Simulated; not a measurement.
# CH2F4GeO at 8 levels of theory: results, times and hardware

CH2F4GeO (SMILES [F][GeH2][O]C(F)(F)F) has 9 atoms, and is taken here as neutral and with spin multiplicity 1. A run at the CCSD(T)/def2-TZVPP level (262 basis functions) took 24 s, on one NVIDIA H100 GPU and 2 threads of an AMD EPYC 7R13 (Zen 3). Every run below took under a minute.

Neighbour distances include: Ge–F 1.72 Å, Ge–O 1.79 Å, C–F 1.33 to 1.35 Å, C–O 1.33 Å. Single points, run with an electronic-structure code.

| Method | Basis | Energy (hartree) | Correlation energy (hartree) | HOMO–LUMO gap (eV) | Dipole (D) | Wall time | Hardware | Notes |
| --- | --- | --- | --- | --- | --- | --- | --- | --- |
| PBE-D4 | def2-TZVPP (262 functions) | −2590.40658 | – | 7.35 | 3.08 | 6.0 s | 2 threads, AMD EPYC 7R13 (Zen 3) | also forces |
| r²SCAN-D4 | def2-TZVPP (262 functions) | −2590.99422 | – | 8.17 | 3.18 | 11 s | 2 threads, AMD EPYC 7R13 (Zen 3) | also forces |
| B3LYP-D4 | def2-TZVPP (262 functions) | −2591.26763 | – | 9.43 | 3.28 | 14 s | 2 threads, AMD EPYC 7R13 (Zen 3) | also forces |
| PBE0-D4 | def2-TZVPP (262 functions) | −2590.45807 | – | 9.96 | – | 9.0 s | 2 threads, AMD EPYC 7R13 (Zen 3) |  |
| ωB97M-V | def2-TZVPP (262 functions) | −2590.97899 | – | 14.14 | 3.28 | 25 s | 2 threads, AMD EPYC 7R13 (Zen 3) | also forces |
| B2PLYP | def2-TZVPP (262 functions) | −2590.56129 | – | – | – | 16 s | 2 threads, AMD EPYC 7R13 (Zen 3) | 15 frozen orbitals |
| MP2 | def2-QZVPP (491 functions) | −2589.41741 | −2.01804 | – | – | 17 s | 1 × NVIDIA H100 + 2 threads, AMD EPYC 7R13 (Zen 3) | 15 frozen orbitals |
| CCSD(T) | def2-TZVPP (262 functions) | −2589.02146 | −1.68750 | – | – | 24 s | 1 × NVIDIA H100 + 2 threads, AMD EPYC 7R13 (Zen 3) | 15 frozen orbitals |

No ratio to PBE-D4/def2-TZVPP is drawn for the higher levels, because of different hardware or settings or possibly different loads on the hosts. A busy host probably lengthened the runs of MP2/def2-QZVPP and CCSD(T)/def2-TZVPP.

Neighbour distances at the start include: Ge–F 1.73 Å, Ge–O 1.79 Å, C–F 1.33 to 1.36 Å, C–O 1.30 Å. Geometry optimisation, run with an electronic-structure code. Settings: def2-TZVP (246 functions). PBE0-D4 took 49 s on one NVIDIA H100 GPU and 2 threads of an AMD EPYC 7R13 (Zen 3). Result: energy −2590.45761 hartree, dipole 3.28 D.

The CCSD(T)/def2-TZVPP run was launched with `dft run in.yaml --threads 2 --pin off --events-out ev --progress --plain --max-ram 32768MiB --backend cuda --devices 0, --max-vram 18GiB`.

Times are wall-clock times, each measured once on a shared host, where other jobs can slow it. Other jobs may have used the GPU too. The times of the program are those of a development build of December 2026. Unless noted, its times include a search for a lower state from other starts. Results belong to these settings; their convergence is not shown here.
